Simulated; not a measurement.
# Timings for C5H6N2OS: HF and r²SCAN

C5H6N2OS (SMILES NCc1cc(=S)nco1) has 15 atoms, and is taken here as neutral and with spin multiplicity 1. A run at the r²SCAN-D4/def2-SVP level (160 basis functions) took 2.2 s, on 4 threads of an Arm Neoverse V2. Every run below took under ten seconds.

Neighbour distances include: C–S 1.64 Å, C–O 1.34 to 1.37 Å, C–N 1.26 to 1.45 Å, C–C 1.35 to 1.51 Å. Single points, run with an electronic-structure code. Each run used 4 threads of an Arm Neoverse V2.
- r²SCAN-D4 (def2-SVP, 160 functions; no search from other starts): 2.2 s; energy −776.38801 hartree
- HF (STO-3G, 55 functions): 0.24 s; energy −764.93434 hartree

No cost ratio is given, since the runs differ in settings.

The r²SCAN-D4/def2-SVP run was launched with `dft run input.yaml --threads 4 --pin off --max-ram 7830MiB --events-out events.jsonl --progress --plain --runs-dir runs`.

Times are wall-clock times, each measured once on a shared host, where other jobs can slow it. The times of the program are those of a development build of December 2026. Unless noted, its times include a search for a lower state from other starts. Results belong to these settings; their convergence is not shown here.
